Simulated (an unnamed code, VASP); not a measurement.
# ZrS2: results and run times by method

The system is a crystal of composition ZrS2. A run at the G₀W₀@PBE level (3 atoms, 6×6×6 k mesh) finished in 2.2 min in the unnamed code, on one NVIDIA H100 GPU and 2 threads of an AMD EPYC 7R13 (Zen 3).

Cell: 3 atoms, space group R-3m, edges of 6.355 Å, angles of 33.7°, 23.40 Å³ per atom. Single points, run with the unnamed code. Settings: no spin polarisation.

| Method | Basis | k mesh | Gap (eV) | Pressure (GPa) | Largest force (eV/Å) | Wall time | Hardware | Notes |
| --- | --- | --- | --- | --- | --- | --- | --- | --- |
| PBE | PAW, 420 eV | 6×6×6 | 0.85 | 1.3 | 0.024 | 1.4 s | 4 threads, Arm Neoverse N1 | also forces and stress |
| r²SCAN | PAW, 500 eV | 8×8×8 | 1.15 | 0.8 | 0.038 | 6.4 s | 2 threads, Arm Neoverse V2 | also forces, stress and bands on a path |
| HSE06 | PAW, 420 eV | 6×6×6 | 1.64 | 0.0 | 0.184 | 6.3 min | 2 threads, Arm Neoverse N1 | also forces, stress and bands on a path |
| PBE0 | PAW, 420 eV | 6×6×6 | 2.32 | 0.0 | 0.182 | 6.3 min | 2 threads, Arm Neoverse N1 | also forces, stress and bands on a path |
| G₀W₀@HSE06 | PAW, 420 eV | 6×6×6 | 2.07 | – | – | 2.4 min | 1 × NVIDIA H100 + 2 threads, AMD EPYC 7R13 (Zen 3) | 384 empty bands; screening to 180 eV; contour deformation |
| G₀W₀@PBE | PAW, 420 eV | 6×6×6 | 1.77 | – | – | 2.2 min | 1 × NVIDIA H100 + 2 threads, AMD EPYC 7R13 (Zen 3) | 746 empty bands; screening to 260 eV; contour deformation |
| G₀W₀@PBE0 | PAW, 420 eV | 6×6×6 | 2.27 | – | – | 2.7 min | 1 × NVIDIA H100 + 2 threads, AMD EPYC 7R13 (Zen 3) | 384 empty bands; screening to 180 eV; contour deformation |

No ratio to PBE is drawn for the higher levels, since the runs differ in hardware and settings. From PBE to HSE06 the gap goes from 0.85 to 1.64 eV. The 2.07 eV of G₀W₀@HSE06 is a quasiparticle gap; its starting point has 1.63 eV.

The cell is the same as above. Single points, run with VASP 6.6.1. Settings: no spin polarisation.

| Method | Basis | k mesh | Gap (eV) | Pressure (GPa) | Largest force (eV/Å) | Hardware | Notes |
| --- | --- | --- | --- | --- | --- | --- | --- |
| PBE | PAW (S, Zr_sv), 520 eV | 6×6×6 | 0.85 | 1.3 | 0.031 | 1 MPI rank, Intel Xeon Platinum 8488C (Sapphire Rapids) | also forces and stress |
| HSE06 | PAW (S, Zr_sv), 520 eV | 4×4×4 | 1.61 | 0.2 | 0.186 | 1 MPI rank, Intel Xeon Platinum 8488C (Sapphire Rapids) | also forces and stress |
| G₀W₀@PBEsol | PAW (S_GW, Zr_sv_GW), 500 eV | 4×4×4 | 1.71 | – | – | 1 MPI rank, AMD EPYC 9R14 (Zen 4) | 52 bands; screening to 100 eV; PRECFOCK = Fast |

The 1.71 eV of G₀W₀@PBEsol is a quasiparticle gap; its starting point has 0.76 eV.

Starting cell: 3 atoms, space group R-3m, edges of 6.227 Å, angles of 34.1°, 22.50 Å³ per atom. Relaxations of cell and atoms, run with the unnamed code. Settings: an 8×8×8 k mesh; no spin polarisation. Each one ran with 2 threads of an Arm Neoverse N1.

| Method | Basis | Relaxed volume (Å³/atom) | Gap (eV) | Wall time |
| --- | --- | --- | --- | --- |
| PBE-D4 | PAW, 420 eV | 22.99 | 0.77 | 16 s |
| r²SCAN+rVV10 | PAW, 500 eV | 23.40 | 1.13 | 92 s |

No cost ratio is given, since the runs differ in settings.

The r²SCAN+rVV10 run was launched with `dft run input.yaml --threads 2 --pin off --max-ram 2211MiB --backend cpu --events-out ev --progress --plain --runs-dir out`.

Times are wall-clock times, each measured once on a host shared with other jobs, which makes it rough. Other jobs may have used the GPU too. The unnamed code was a development build of December 2026, and later builds may differ in speed. Gaps are read on the k mesh, which can miss the band edges. Results belong to these settings; their convergence is not shown here.
